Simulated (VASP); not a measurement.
Timings for Ti2SiTe2: PBE and r²SCAN

The system is a crystal of composition Ti2SiTe2. A run at the r²SCAN level (5 atoms, 10×10×4 k mesh) finished in 2.7 min in VASP, with 4 MPI ranks on an Intel Xeon Platinum 8559C (Emerald Rapids).

Cell: 5 atoms, space group P-3m1, edges of 3.659, 3.659 and 10.176 Å, angles of 90°, 90° and 120°, 23.60 Å³ per atom. Single points with forces and stress, computed with VASP 6.6.1. Settings: plane waves to 520 eV with PAW (Si, Te, Ti_sv); a 10×10×4 k mesh; no spin polarisation.

Method  Gap (eV)  Pressure (GPa)  Largest force (eV/Å)  Wall time  Hardware                                                 Notes
PBE     none      0.0             0.004                 15 min     1 MPI rank, Intel Xeon Platinum 8259CL (Cascade Lake)    also bands on a path
r²SCAN  none      −0.1            0.135                 2.7 min    4 MPI ranks, Intel Xeon Platinum 8559C (Emerald Rapids)

No cost ratio is given, since the runs differ in hardware and settings.

The r²SCAN run was launched with:
    mpirun -np 4 vasp_std > vasp.out

Each time is the wall time of a single run on a shared host, where other jobs can slow it. The results hold for the settings shown, and need not be converged.
